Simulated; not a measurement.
What r²SCAN and CCSD(T) cost for SiN2H3Cl

SiN2H3Cl (SMILES NN=[SiH]Cl) has 7 atoms, and is taken here as neutral and with spin multiplicity 1. A run at the CCSD(T)/def2-TZVP level (154 basis functions) needed 1.7 min, on 1 thread of an Arm Neoverse N1.

Neighbour distances include: Si–Cl 2.00 Å, Si–N 1.61 Å, N–N 1.40 Å, Si–H 1.45 Å. Single points, run with an electronic-structure code. Each one ran with 1 thread of an Arm Neoverse N1.

Method     Basis                    Energy (hartree)  HOMO–LUMO gap (eV)  Wall time  Notes
r²SCAN-D4  def2-SVP (79 functions)  −860.53030        3.24                3.9 s      no search from other starts
HF         STO-3G (31 functions)    −849.33205        –                   0.30 s

No ratio is drawn from the two times, since the runs differ in settings.

Another geometry was used too. Neighbour distances include: Si–Cl 2.13 Å, Si–N 1.69 Å, N–N 1.30 Å, Si–H 1.48 Å. Single point, run with an electronic-structure code. Settings: def2-TZVP (154 functions). CCSD(T) (12 frozen orbitals) took 1.7 min on 1 thread of an Arm Neoverse N1. Result: energy −859.88500 hartree, correlation energy −0.79259 hartree.

The CCSD(T)/def2-TZVP run was launched with:
    dft run input.yaml --threads 1 --pin off --max-ram 2610MiB --events-out events.jsonl --progress --plain --runs-dir runs

Times are wall-clock times, each measured once on a host shared with other jobs, which makes it rough. The program was a development build of December 2026, and later builds may differ in speed. Unless noted, its times include a search for a lower state from other starts. Results belong to these settings; their convergence is not shown here.
